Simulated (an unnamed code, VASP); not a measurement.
# Al2Sn: results and run times by method

The system is a crystal of composition Al2Sn. A run at the r²SCAN level (3 atoms, 10×10×10 k mesh) needed 81 s in VASP, with 1 MPI rank on an Intel Xeon Platinum 8488C (Sapphire Rapids).

Starting cell: 3 atoms, space group Fm-3m, edges of 4.248 Å, angles of 60°, 18.07 Å³ per atom. Relaxation of cell and atoms, run with the unnamed code. Settings: plane waves to 420 eV with PAW; a 6×6×6 k mesh; no spin polarisation; PBE. Result: relaxed volume 24.98 Å³/atom, no gap.

Another cell: 3 atoms, space group Fm-3m, edges of 4.099 Å, angles of 60°, 16.23 Å³ per atom. Single point, computed with VASP 6.6.1. Settings: plane waves to 520 eV with PAW (Al, Sn_d); a 10×10×10 k mesh; no spin polarisation. r²SCAN took 81 s with 1 MPI rank on an Intel Xeon Platinum 8488C (Sapphire Rapids). Result: no gap, pressure 46.9 GPa.

The time of r²SCAN includes a first step with PBE, which took 15 s.

Each step of the r²SCAN run was launched with `mpirun -np 1 vasp_std > vasp.out`.

Times are wall-clock times, each measured once on a shared host, where other jobs can slow it. The unnamed code was a development build of December 2026. Results belong to these settings; their convergence is not shown here.
